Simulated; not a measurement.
# C3H2F6 at 2 levels of theory: results, times and hardware

C3H2F6 has 11 atoms, and is taken here with a charge of −1 and with spin multiplicity 2. A run at the RPA@PBE0/def2-mTZVPP level (211 basis functions) needed 31 s, on 2 threads of an AMD EPYC 7R13 (Zen 3). Every run below took under a minute.

Neighbour distances: C–F 1.33 to 1.36 Å, C–C 1.52 to 1.53 Å, C–H 1.09 to 1.10 Å. Single point with forces, computed with an electronic-structure code. Settings: def2-TZVPP (307 functions); unrestricted. B97 took 8.6 s on one NVIDIA H100 GPU and 2 threads of an AMD EPYC 7R13 (Zen 3). Result: energy −714.55555 hartree.

Another geometry was used too. Neighbour distances: C–F 1.30 to 1.65 Å, C–C 1.47 to 1.59 Å, C–H 1.12 to 1.14 Å. The geometry need not be a minimum. Single point, run with an electronic-structure code. Settings: def2-mTZVPP (211 functions); unrestricted. RPA@PBE0 (9 frozen orbitals) took 31 s on 2 threads of an AMD EPYC 7R13 (Zen 3). Result: energy −713.79898 hartree, correlation energy −2.33857 hartree.

The RPA@PBE0/def2-mTZVPP run was launched with `dft run in.yaml --threads 2 --pin off --events-out ev --progress --plain --max-ram 22528MiB --backend cpu`.

Each time is the wall time of a single run on a shared host, where other jobs can slow it. Other jobs may have used the GPU too. The times of the program are those of a development build of December 2026. Unless noted, its times include a search for a lower state from other starts. Results belong to these settings; their convergence is not shown here.
